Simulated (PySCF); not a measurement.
# C6H9O2P at 2 levels of theory: results, times and hardware

C6H9O2P (SMILES CC(=O)P1(=O)C=CCC1) has 18 atoms, and is taken here as neutral and with spin multiplicity 1. An NMR calculation at the PBE0/pcSseg-1 level (205 basis functions) needed 47 s in PySCF, on 1 thread of an Arm Neoverse V1. Every run below took under five minutes.

Neighbour distances include: P–O 1.50 Å, C–P 1.81 to 1.89 Å, C–O 1.21 Å, C–C 1.34 to 1.53 Å. TDDFT calculation with polarisability, computed with PySCF 2.14.0 (with in-house routines). Settings: def2-SVPD (262 functions); density fitting; continuum solvent, chloroform. ωB97X-D (6 singlets) took 90 s on 1 thread of an Arm Neoverse V1. Result: lowest singlet excitation 3.65 eV, HOMO–LUMO gap 9.07 eV.

The geometry is the same as above. NMR calculation, run with PySCF 2.14.0 (with in-house routines). Settings: pcSseg-1 (205 functions); density fitting; continuum solvent, dichloromethane. PBE0 took 47 s on 1 thread of an Arm Neoverse V1. Result: mean C shielding 80.4 ppm, mean H shielding 27.81 ppm, HOMO–LUMO gap 5.46 eV.

Each time is the wall time of a single run on a host shared with other jobs, which makes it rough. Results belong to these settings; their convergence is not shown here.
